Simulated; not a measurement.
# In4P4: results and run times by method

In4P4 has 8 atoms, and is taken here with a charge of +1 and with spin multiplicity 2. A run at the PBE0-D4/def2-SVP level (176 basis functions) finished in 21 s, on 4 threads of an Intel Xeon Platinum 8259CL (Cascade Lake). Every run below took under a minute.

Neighbour distances: In–P 2.72 to 3.10 Å, P–P 2.23 to 2.28 Å. Single points, run with an electronic-structure code. Settings: def2-SVP (176 functions); unrestricted; no search from other starts; core potential. Each run used 4 threads of an Intel Xeon Platinum 8259CL (Cascade Lake).
- PBE-D4 (started from an earlier run): 7.5 s; energy −2124.93451 hartree
- PBE0-D4: 21 s; energy −2125.01336 hartree
- r²SCANh-D4 (started from an earlier run): 22 s; energy −2125.62069 hartree

No ratio to PBE-D4 is drawn for PBE0-D4 or r²SCANh-D4, because of different settings or a start from an earlier run.

The PBE0-D4 run was launched with `dft run in.yaml --threads 4 --pin off --events-out ev --progress --plain --max-ram 4787MiB`.

Each time is the wall time of a single run on a host shared with other jobs, which makes it rough. The times of the program are those of a development build of December 2026. The results hold for the settings shown, and need not be converged.
